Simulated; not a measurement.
# The cost of calculations on C5H9N

C5H9N (SMILES CCN1C=CC1) has 15 atoms, and is taken here as neutral and with spin multiplicity 1. A run at the r²SCAN-D4/def2-SVP level (129 basis functions) needed 2.5 s, on 2 threads of an Intel Xeon Platinum 8375C (Ice Lake). Every run below took under ten seconds.

Neighbour distances: C–N 1.40 to 1.48 Å, C–C 1.34 to 1.53 Å, C–H 1.07 to 1.09 Å. Single points, run with an electronic-structure code. Each one ran with 2 threads of an Intel Xeon Platinum 8375C (Ice Lake).

| Method | Basis | Energy (hartree) | HOMO–LUMO gap (eV) | Wall time | Notes |
| --- | --- | --- | --- | --- | --- |
| r²SCAN-D4 | def2-SVP (129 functions) | −250.28534 | 4.66 | 2.5 s | no search from other starts |
| HF | STO-3G (39 functions) | −245.92543 | – | 0.36 s |  |

No ratio is drawn from the two times, since the runs differ in settings.

The r²SCAN-D4/def2-SVP run was launched with `dft run input.yaml --threads 2 --pin off --max-ram 5220MiB --events-out events.jsonl --progress --plain --runs-dir runs`.

Times are wall-clock times, each measured once on a shared host, where other jobs can slow it. The program was a development build of December 2026, and later builds may differ in speed. Unless noted, its times include a search for a lower state from other starts. The results hold for the settings shown, and need not be converged.
